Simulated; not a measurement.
How long does CCSDT(Q) take for GaPN?

GaPN has 3 atoms, and is taken here as neutral and with spin multiplicity 4, which need not be its ground state. A run at the CCSDT(Q)/cc-pVDZ level (59 basis functions) took 88 s, on 1 thread of an AMD EPYC 7R43 (Zen 3).

Neighbour distances: Ga–P 2.17 Å, Ga–N 1.84 Å. Single points, computed with an electronic-structure code. Settings: cc-pVDZ (59 functions); unrestricted. Hardware for each run: 1 thread of an AMD EPYC 7R43 (Zen 3).

Method    Energy (hartree)  Correlation energy (hartree)  Wall time  Notes
PBE       −2320.26582       –                             19 s
r²SCAN    −2320.70862       –                             20 s
HF        −2318.30825       –                             8.0 s
B3LYP     −2320.83611       –                             7.0 s
PBE0      −2320.32587       –                             6.5 s
ωB97M-V   −2320.62322       –                             21 s
B2PLYP    −2320.16875       –                             12 s       20 frozen orbitals
RPA@PBE   −2318.72031       −0.48456                      18 s       20 frozen orbitals
CCSD(T)   −2318.59639       −0.28815                      28 s       20 frozen orbitals
CCSDT(Q)  −2318.60126       −0.29300                      88 s       20 frozen orbitals

No ratio to PBE is drawn for the higher levels, because of searches for a lower state. ⟨S²⟩ of the unrestricted determinant reaches 4.07, against 3.75 for a pure spin state. CCSDT(Q) lies 4.87 millihartree below CCSD(T). The T1 diagnostic reaches 0.061, so coupled cluster is less dependable here than usual.

The CCSDT(Q) run was launched with:
    dft run in.yaml --threads 1 --pin off --events-out ev --progress --plain --max-ram 2393MiB

Times are wall-clock times, each measured once on a host shared with other jobs, which makes it rough. The times of the program are those of a development build of December 2026. Unless noted, its times include a search for a lower state from other starts. The results hold for the settings shown, and need not be converged.
